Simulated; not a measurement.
# CoCl3 at 3 levels of theory: results, times and hardware

CoCl3 has 4 atoms, and is taken here with a charge of −1 and with spin multiplicity 4, which need not be its ground state. A run at the PBE0-D4/def2-TZVPD level (186 basis functions) finished in 23 s, on 4 threads of an Arm Neoverse V2, building on an earlier run. Every run below took under five minutes.

Neighbour distances: Co–Cl 2.11 Å. Single points, run with an electronic-structure code. Settings: def2-TZVPD (186 functions); unrestricted; no search from other starts; started from an earlier run. Hardware for each run: 4 threads of an Arm Neoverse V2.

| Method | Energy (hartree) | Wall time |
| --- | --- | --- |
| PBE-D4 | −2762.89207 | 23 s |
| r²SCAN-D4 | −2763.59073 | 1.7 min |
| PBE0-D4 | −2763.00531 | 23 s |

No ratio to PBE-D4 is drawn for r²SCAN-D4 or PBE0-D4, because of a start from an earlier run.

The PBE0-D4 run was launched with `dft run in.yaml --threads 4 --pin off --events-out ev --progress --plain --max-ram 3916MiB`.

Each time is the wall time of a single run on a shared host, where other jobs can slow it. The program was a development build of December 2026, and later builds may differ in speed. Results belong to these settings; their convergence is not shown here.
